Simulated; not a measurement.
# The cost of calculations on CF2Ge

CF2Ge (SMILES F[C](F)=[Ge]) has 4 atoms, and is taken here as neutral and with spin multiplicity 3, which need not be its ground state. A run at the CCSD(T)/def2-TZVPP level (141 basis functions) took 4.5 min, on 1 thread of an Arm Neoverse V1. Every run below took under five minutes.

Neighbour distances: Ge–C 1.96 Å, C–F 1.34 Å. Single points, computed with an electronic-structure code. Settings: unrestricted. Hardware for each run: 1 thread of an Arm Neoverse V1.

| Method | Basis | Energy (hartree) | Wall time | Notes |
| --- | --- | --- | --- | --- |
| r²SCAN-D4 | def2-SVP (74 functions) | −2314.13970 | 3.6 s | no search from other starts |
| HF | STO-3G (33 functions) | −2285.12890 | 0.56 s |  |

No ratio is drawn from the two times, since the runs differ in settings.

Another geometry was used too. Neighbour distances: Ge–C 1.99 Å, C–F 1.32 Å. Single point, run with an electronic-structure code. Settings: def2-TZVPP (141 functions); unrestricted. CCSD(T) (12 frozen orbitals) took 4.5 min on 1 thread of an Arm Neoverse V1. Result: energy −2313.00857 hartree, correlation energy −0.87579 hartree.

Another geometry was used too. Neighbour distances: Ge–C 1.87 Å, C–F 1.34 Å. Single point, computed with an electronic-structure code. Settings: def2-TZVPD (171 functions); unrestricted. PBE0 took 11 s on 1 thread of an Arm Neoverse V1. Result: energy −2314.30199 hartree.

The CCSD(T)/def2-TZVPP run was launched with `dft run input.yaml --threads 1 --pin off --max-ram 2610MiB --events-out events.jsonl --progress --plain --runs-dir runs`.

Each time is the wall time of a single run on a shared host, where other jobs can slow it. The program was a development build of December 2026, and later builds may differ in speed. Unless noted, its times include a search for a lower state from other starts. The results hold for the settings shown, and need not be converged.
